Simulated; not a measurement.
# How long does r²SCAN take for CH5BFGe?

CH5BFGe has 9 atoms, and is taken here as neutral and with spin multiplicity 2. A run at the r²SCAN-D4/def2-SVP level (99 basis functions) finished in 1.7 s, on 2 threads of an Intel Xeon 6975P-C (Granite Rapids). Every run below took under ten seconds.

Neighbour distances include: Ge–F 2.06 Å, Ge–C 2.06 Å, B–F 1.60 Å, B–C 1.63 Å. Single points, run with an electronic-structure code. Settings: unrestricted. Each run used 2 threads of an Intel Xeon 6975P-C (Granite Rapids).

| Method | Basis | Energy (hartree) | Wall time | Notes |
| --- | --- | --- | --- | --- |
| r²SCAN-D4 | def2-SVP (99 functions) | −2242.29233 | 1.7 s | no search from other starts |
| HF | STO-3G (38 functions) | −2214.43794 | 0.20 s |  |

No ratio is drawn from the two times, since the runs differ in settings.

The r²SCAN-D4/def2-SVP run was launched with `dft run input.yaml --threads 2 --pin off --max-ram 4350MiB --events-out events.jsonl --progress --plain --runs-dir runs`.

Each time is the wall time of a single run on a shared host, where other jobs can slow it. The program was a development build of December 2026, and later builds may differ in speed. Unless noted, its times include a search for a lower state from other starts. The results hold for the settings shown, and need not be converged.
